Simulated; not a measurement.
The cost of calculations on C8H8O2

C8H8O2 has 18 atoms, and is taken here with a charge of −1 and with spin multiplicity 2. A run at the B2GP-PLYP/def2-mTZVPP level (240 basis functions) finished in 3.0 min, on 2 threads of an AMD EPYC 7R13 (Zen 3). Every run below took under five minutes.

Neighbour distances: C–O 1.20 to 1.38 Å, C–C 1.38 to 1.50 Å, C–H 1.08 to 1.09 Å. Single point with forces, run with an electronic-structure code. Settings: def2-mTZVPP (240 functions); unrestricted. B2GP-PLYP (10 frozen orbitals) took 3.0 min on 2 threads of an AMD EPYC 7R13 (Zen 3). Result: energy −459.66623 hartree.

Another geometry was used too. Neighbour distances: C–O 1.15 to 1.33 Å, C–C 1.33 to 1.44 Å, C–H 1.04 to 1.05 Å. The geometry need not be a minimum. Single point with forces, computed with an electronic-structure code. Settings: def2-TZVP (358 functions); unrestricted. BLYP-D3(BJ)-ATM took 23 s on one NVIDIA H100 GPU and 2 threads of an AMD EPYC 7R13 (Zen 3). Result: energy −460.06263 hartree.

The B2GP-PLYP/def2-mTZVPP run was launched with:
    dft run in.yaml --threads 2 --pin off --events-out ev --progress --plain --max-ram 22528MiB --backend cpu

Each time is the wall time of a single run on a shared host, where other jobs can slow it. Other jobs may have used the GPU too. The program was a development build of December 2026, and later builds may differ in speed. Unless noted, its times include a search for a lower state from other starts. The results hold for the settings shown, and need not be converged.
